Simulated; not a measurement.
# The cost of calculations on Al2NH5O

Al2NH5O has 9 atoms, and is taken here as neutral and with spin multiplicity 1. A run at the CCSD(T)/def2-SVP level (89 basis functions) finished in 5.4 s, on 1 thread of an Arm Neoverse V1. Every run below took under a minute.

Neighbour distances include: Al–Al 2.72 Å, Al–O 1.79 to 1.98 Å, Al–N 1.74 to 1.88 Å, Al–H 1.57 to 1.60 Å. Single points, computed with an electronic-structure code. Each one ran with 1 thread of an Arm Neoverse V1.

| Method | Basis | Energy (hartree) | Correlation energy (hartree) | HOMO–LUMO gap (eV) | Dipole (D) | Wall time | Notes |
| --- | --- | --- | --- | --- | --- | --- | --- |
| PBE0 | def2-TZVPD (208 functions) | −617.65505 | – | 6.02 | 3.91 | 12 s | also forces |
| MP2 | def2-TZVPP (216 functions) | −616.88107 | −0.62047 | – | – | 6.6 s | 12 frozen orbitals |
| CCSD(T) | def2-SVP (89 functions) | −616.46680 | −0.53932 | – | – | 5.4 s | 12 frozen orbitals |

No ratio to PBE0/def2-TZVPD is drawn for MP2/def2-TZVPP or CCSD(T)/def2-SVP, since the runs differ in settings.

Another geometry was used too. Neighbour distances include: Al–Al 2.65 Å, Al–O 1.73 to 2.06 Å, Al–N 1.79 to 1.87 Å, Al–H 1.51 to 1.55 Å. Single point, run with an electronic-structure code. Settings: def2-SVP (89 functions); no search from other starts. r²SCAN-D4 took 2.9 s on 1 thread of an Arm Neoverse V1. Result: energy −617.57537 hartree.

The CCSD(T)/def2-SVP run was launched with `dft run input.yaml --threads 1 --pin off --max-ram 2610MiB --events-out events.jsonl --progress --plain --runs-dir runs`.

Times are wall-clock times, each measured once on a shared host, where other jobs can slow it. The times of the program are those of a development build of December 2026. Unless noted, its times include a search for a lower state from other starts. Results belong to these settings; their convergence is not shown here.
